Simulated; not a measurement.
# Si3HClF at 2 levels of theory: results, times and hardware

Si3HClF (SMILES F[SiH](Cl)[Si]#[Si]) has 6 atoms, and is taken here as neutral and with spin multiplicity 2. A run at the r²SCAN-D4/def2-SVP level (91 basis functions) took 3.6 s, on 2 threads of an Intel Xeon 6975P-C (Granite Rapids). Every run below took under ten seconds.

Neighbour distances: Si–Cl 2.08 Å, Si–Si 2.24 to 2.31 Å, Si–F 1.63 Å, Si–H 1.46 Å. Single points, computed with an electronic-structure code. Settings: unrestricted. Hardware for each run: 2 threads of an Intel Xeon 6975P-C (Granite Rapids).

| Method | Basis | Energy (hartree) | Wall time | Notes |
| --- | --- | --- | --- | --- |
| r²SCAN-D4 | def2-SVP (91 functions) | −1428.47192 | 3.6 s | no search from other starts |
| HF | STO-3G (42 functions) | −1409.94852 | 2.2 s |  |

No ratio is drawn from the two times, since the runs differ in settings. ⟨S²⟩ of the unrestricted determinant reaches 1.19, against 0.75 for a pure spin state.

The r²SCAN-D4/def2-SVP run was launched with `dft run input.yaml --threads 2 --pin off --max-ram 4350MiB --events-out events.jsonl --progress --plain --runs-dir runs`.

Each time is the wall time of a single run on a shared host, where other jobs can slow it. The program was a development build of December 2026, and later builds may differ in speed. Unless noted, its times include a search for a lower state from other starts. Results belong to these settings; their convergence is not shown here.
